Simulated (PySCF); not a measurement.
What PBE and TPSS cost for C2O4Pr

C2O4Pr has 7 atoms, and is taken here with a charge of +1 and with spin multiplicity 1. A run at the TPSS level (117 basis functions) needed 11 s in PySCF, on 2 threads of an Arm Neoverse V2, building on an earlier run. Every run below took under a minute.

Neighbour distances: Pr–O 2.08 Å, Pr–C 3.04 Å, C–O 1.18 to 1.37 Å, C–C 1.57 Å. Single points with forces, run with PySCF 2.14.0. Settings: Pr lcecp-1-SVP with ECP48, O def2-SVP, C def2-SVP (117 functions); density fitting; 2 f electrons in the core, outside the multiplicity; started from an earlier run. Each run used 2 threads of an Arm Neoverse V2.

Method  Energy (hartree)  HOMO–LUMO gap (eV)  Wall time
PBE     −409.20356        2.15                7.6 s
TPSS    −409.62573        2.39                11 s

No cost ratio is given, because of a start from an earlier run.

The TPSS run was launched with:
    OMP_NUM_THREADS=2 python run.py

Times are wall-clock times, each measured once on a host shared with other jobs, which makes it rough. Results belong to these settings; their convergence is not shown here.
